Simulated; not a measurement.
# Au3SbS3 at 2 levels of theory: results, times and hardware

The system is a crystal of composition Au3SbS3. A run at the r²SCAN level (7 atoms, 6×6×6 k mesh) took 84 s, on 1 thread of an Arm Neoverse V1. Every run below took under ten minutes.

Cell: 7 atoms, space group Amm2, edges of 5.438, 5.490 and 5.490 Å, angles of 82.2°, 90° and 90°, 23.19 Å³ per atom. Single points with forces and stress, run with an electronic-structure code. Settings: a 6×6×6 k mesh; no spin polarisation. Each run used 1 thread of an Arm Neoverse V1.

| Method | Basis | Gap (eV) | Pressure (GPa) | Largest force (eV/Å) | Wall time | Notes |
| --- | --- | --- | --- | --- | --- | --- |
| PBE | PAW, 420 eV | none | 0.0 | 0.007 | 5.7 min | also bands on a path, DOS, Bader charges, populations and fields on a grid |
| r²SCAN | PAW, 500 eV | none | −2.2 | 0.205 | 84 s |  |

No ratio is drawn from the two times, since the runs differ in settings.

The r²SCAN run was launched with `dft run input.yaml --threads 1 --pin off --max-ram 2560MiB --backend cpu --events-out ev --progress --plain --runs-dir out`.

Times are wall-clock times, each measured once on a host shared with other jobs, which makes it rough. The program was a development build of December 2026, and later builds may differ in speed. The results hold for the settings shown, and need not be converged.
